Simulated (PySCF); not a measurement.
[The picture that belongs here is missing.]

B₃H₆N₃, SMILES `B1NBNBN1`. Three fields in the molecular plane. (a): red positive, blue negative. (c): solid lines positive, dashed lines negative.

Computed with PySCF, B3LYP/def2-SVP, geometry: GFN2-xTB.

The calculation's input:

```python
import numpy as np
from pyscf import gto, scf, dft
from pyscf.scf import atom_ks, atom_hf
from scipy.linalg import block_diag

def solve(mol, dm0=None, hcore=None):
    mf = (dft.UKS if mol.spin else dft.RKS)(mol, xc='b3lyp')
    mf.grids.level = 3
    mf = mf.density_fit(auxbasis='def2-universal-jkfit')
    mf.conv_tol, mf.max_cycle = 1e-8, 80
    if hcore is not None:
        mf.get_hcore = lambda *args: hcore
    mf.kernel(dm0)
    if not mf.converged:
        mf = mf.newton().run(mf.mo_coeff, mf.mo_occ, max_cycle=30)
    assert mf.converged, 'SCF not converged'
    return mf

mol = gto.M(atom='''
B      1.38608    -0.38486     0.00000
N      0.34877    -1.35014     0.00000
B     -1.02635    -1.00794     0.00000
N     -1.34364     0.37303     0.00000
B     -0.35974     1.39281     0.00000
N      0.99488     0.97711     0.00000
H      2.51848    -0.69931     0.00000
H      0.60100    -2.32646     0.00000
H     -1.86485    -1.83142     0.00000
H     -2.31527     0.64275     0.00000
H     -0.65362     2.53072     0.00000
H      1.71427     1.68371     0.00000
''', basis='def2-svp', charge=0, spin=0, verbose=4)
mf = solve(mol)
mf.analyze()
# spherically averaged free atoms, for the promolecule
atm = atom_ks.get_atm_nrks(mol, xc='b3lyp')
pro = block_diag(*[(atm[a[0]][2] * atm[a[0]][3]) @ atm[a[0]][2].T for a in mol._atom])
np.savez('result.npz', e=mf.e_tot, c=mf.mo_coeff, occ=mf.mo_occ, eps=mf.mo_energy, pro=pro, dip=mf.dip_moment(verbose=0), s2=mf.spin_square()[0])
```

Run with:

```sh
OMP_NUM_THREADS=1 python input.py
```

12 s on 1 thread of Intel(R) Xeon(R) Processor @ 2.30GHz, on a shared host, peak memory 0.49 GiB

Question: The panels show, in some order, the average local ionisation energy, negative Laplacian of the density, −∇²ρ and deformation density. Which is which?

Answer: (a) is the deformation density: it is positive in the bonds and lone pairs and negative behind and around the atoms. (b) is the average local ionisation energy: it is given in eV, high near the nuclei and lowest where loosely bound electrons reach out. (c) is the negative Laplacian of the density, −∇²ρ: shells alternate in sign around each nucleus and valence concentrations outline bonds and lone pairs.
